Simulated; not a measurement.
# The cost of calculations on C6H7ClO2

C6H7ClO2 (SMILES CC(=O)C(C=O)C=CCl) has 16 atoms, and is taken here as neutral and with spin multiplicity 1. A run at the CCSD(T)/def2-SVP level (165 basis functions) needed 3.3 min, on 2 threads of an Intel Xeon at 2.5 GHz (Skylake/Cascade Lake).

Neighbour distances: C–Cl 1.72 Å, C–O 1.20 Å, C–C 1.34 to 1.54 Å, C–H 1.09 to 1.12 Å. Single points, computed with an electronic-structure code. Each run used 2 threads of an Intel Xeon at 2.5 GHz (Skylake/Cascade Lake).

| Method | Basis | Energy (hartree) | Correlation energy (hartree) | Wall time | Notes |
| --- | --- | --- | --- | --- | --- |
| MP2 | def2-TZVPP (388 functions) | −842.24407 | −1.61301 | 68 s | 13 frozen orbitals |
| CCSD(T) | def2-SVP (165 functions) | −841.43805 | −1.40540 | 3.3 min | 13 frozen orbitals |

No ratio is drawn from the two times, since the runs differ in settings.

Another geometry was used too. Neighbour distances: C–Cl 1.72 Å, C–O 1.20 Å, C–C 1.32 to 1.55 Å, C–H 1.08 to 1.10 Å. Single point, computed with an electronic-structure code. Settings: def2-SVP (165 functions); no search from other starts. r²SCAN-D4 took 8.1 s on 2 threads of an Intel Xeon at 2.5 GHz (Skylake/Cascade Lake). Result: energy −842.78926 hartree, HOMO–LUMO gap 3.64 eV.

The CCSD(T)/def2-SVP run was launched with `dft run input.yaml --threads 2 --pin off --max-ram 5220MiB --events-out events.jsonl --progress --plain --runs-dir runs`.

Each time is the wall time of a single run on a shared host, where other jobs can slow it. The program was a development build of December 2026, and later builds may differ in speed. Unless noted, its times include a search for a lower state from other starts. Results belong to these settings; their convergence is not shown here.
